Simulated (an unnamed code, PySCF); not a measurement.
# Na4H4 at 12 levels of theory: results, times and hardware

Na4H4 has 8 atoms, and is taken here as neutral and with spin multiplicity 1. A run at the CCSD(T)/def2-TZVPP level (184 basis functions) finished in 88 s in the unnamed code, on 4 threads of an Arm Neoverse V1, building on an earlier run.

Neighbour distances: Na–Na 3.08 Å, Na–H 2.22 to 2.23 Å. Single points, run with the unnamed code. Settings: no search from other starts. Each one ran with 4 threads of an Arm Neoverse V1.

| Method | Basis | Energy (hartree) | Correlation energy (hartree) | HOMO–LUMO gap (eV) | Wall time | Notes |
| --- | --- | --- | --- | --- | --- | --- |
| LDA | def2-TZVP (152 functions) | −648.12728 | – | 3.80 | 0.90 s | started from an earlier run |
| PBE-D4 | def2-TZVP (152 functions) | −651.09110 | – | 3.75 | 1.6 s | started from an earlier run |
| r²SCAN-D4 | def2-TZVP (152 functions) | −651.44647 | – | 4.55 | 4.2 s | started from an earlier run |
| HF | 6-31G (60 functions) | −649.66749 | – | 8.95 | 0.25 s |  |
| HSE06-D4 | def2-TZVP (152 functions) | −651.13300 | – | 4.61 | 2.0 s | started from an earlier run |
| PBE0-D4 | def2-TZVP (152 functions) | −651.15523 | – | 5.29 | 1.9 s | started from an earlier run |
| ωB97M-V | def2-TZVP (152 functions) | −651.49152 | – | 7.94 | 9.0 s | started from an earlier run |
| PBE-QIDH | def2-TZVP (152 functions) | −651.00259 | – | – | 3.0 s | 4 frozen orbitals; started from an earlier run |
| MP2 | def2-TZVP (152 functions) | −650.48278 | −0.75820 | – | 1.1 s | 4 frozen orbitals; started from an earlier run |
| RPA@PBE | def2-TZVP (152 functions) | −650.91347 | −1.21819 | – | 3.1 s | 4 frozen orbitals; started from an earlier run |
| CCSD(T) | def2-TZVPP (184 functions) | −650.56194 | −0.83586 | – | 88 s | 4 frozen orbitals; started from an earlier run |

No ratio to PBE-D4/def2-TZVP is drawn for the higher levels, because of different settings or a start from an earlier run.

Another geometry was used too. Neighbour distances: Na–Na 2.61 Å, Na–H 1.96 Å. Single points, computed with PySCF 2.14.0. Each one ran with 1 thread of an Arm Neoverse V2.

| Method | Basis | Energy (hartree) | Correlation energy (hartree) | HOMO–LUMO gap (eV) | Notes |
| --- | --- | --- | --- | --- | --- |
| G₀W₀@SOGGA11-X | 6-311++G** (152 functions) | – | – | 8.31 | density fitting with def2-universal-jkfit; Cartesian functions |
| CCSD(T) | 6-311G (96 functions) | −650.95448 | −0.54593 | – | 4 frozen orbitals; sfX2C |

The GW gap is that between quasiparticle levels.

The CCSD(T)/def2-TZVPP run was launched with `dft run in.yaml --threads 4 --pin off --events-out ev --progress --plain --max-ram 3916MiB`.

Times are wall-clock times, each measured once on a shared host, where other jobs can slow it. The times of the unnamed code are those of a development build of December 2026. The results hold for the settings shown, and need not be converged.
